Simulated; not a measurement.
The cost of calculations on C2H5Si

C2H5Si has 8 atoms, and is taken here with a charge of −1 and with spin multiplicity 1. A run at the CCSD(T)/def2-TZVPPD level (207 basis functions) took 2.8 min, on 2 threads of an Arm Neoverse V2. Every run below took under five minutes.

Neighbour distances: Si–C 1.93 Å, C–C 1.53 Å, C–H 1.09 to 1.11 Å. Single points, computed with an electronic-structure code. Settings: def2-TZVPPD (207 functions). Each one ran with 2 threads of an Arm Neoverse V2.

Method     Energy (hartree)  Correlation energy (hartree)  HOMO–LUMO gap (eV)  Wall time  Notes
PBE-D4     −368.40487        –                             –                   3.7 s
r²SCAN-D4  −368.57559        –                             –                   8.5 s
B3LYP-D4   −368.69911        –                             –                   4.7 s
PBE0-D4    −368.44098        –                             1.29                5.5 s
ωB97M-V    −368.58977        –                             –                   24 s
CCSD(T)    −368.03763        −0.53690                      –                   2.8 min    7 frozen orbitals

On like hardware and at like settings, r²SCAN-D4 took about 2.3 times as long as PBE-D4, ωB97M-V about 6.3 times and CCSD(T) about 45 times. The highest filled level lies above zero in at least one run, where the extra charge is then held only by the finite basis.

The CCSD(T) run was launched with:
    dft run in.yaml --threads 2 --pin off --events-out ev --progress --plain --max-ram 4352MiB

Each time is the wall time of a single run on a shared host, where other jobs can slow it. The times of the program are those of a development build of December 2026. Unless noted, its times include a search for a lower state from other starts. The results hold for the settings shown, and need not be converged.
